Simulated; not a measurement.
# How long does SC-NEVPT2 take for CHGe2?

CHGe2 has 4 atoms, and is taken here with a charge of +1 and with spin multiplicity 3, which need not be its ground state. A run at the SC-NEVPT2(10,10)/cc-pVDZ level (73 basis functions) needed 39 s, on 1 thread of an Intel Xeon at 2.8 GHz. Every run below took under a minute.

Neighbour distances: Ge–Ge 2.63 Å, Ge–C 1.86 Å, C–H 1.09 Å. Single points, run with an electronic-structure code. Settings: cc-pVDZ (73 functions). Each run used 1 thread of an Intel Xeon at 2.8 GHz.

| Method | Energy (hartree) | Correlation energy (hartree) | Wall time | Notes |
| --- | --- | --- | --- | --- |
| LDA | −4185.59485 | – | 2.6 s | unrestricted |
| PBE | −4191.60380 | – | 5.5 s | unrestricted |
| r²SCAN | −4192.22572 | – | 14 s | unrestricted |
| HF | −4188.77312 | – | 14 s | unrestricted |
| B3LYP | −4192.36589 | – | 4.9 s | unrestricted |
| PBE0 | −4191.70205 | – | 5.5 s | unrestricted |
| ωB97M-V | −4192.02894 | – | 24 s | unrestricted |
| B2PLYP | −4191.40302 | – | 23 s | 29 frozen orbitals; unrestricted |
| RPA@PBE | −4189.17339 | −0.44895 | 8.0 s | 29 frozen orbitals; unrestricted |
| SC-NEVPT2(10,10) | −4189.02847 | – | 39 s | frozen core; restricted open-shell |

No ratio to PBE is drawn for the higher levels, because of different settings or searches for a lower state.

The SC-NEVPT2(10,10) run was launched with `dft run in.yaml --threads 1 --pin off --events-out ev --progress --plain --max-ram 2393MiB`.

Times are wall-clock times, each measured once on a host shared with other jobs, which makes it rough. The times of the program are those of a development build of December 2026. Unless noted, its times include a search for a lower state from other starts. The results hold for the settings shown, and need not be converged.
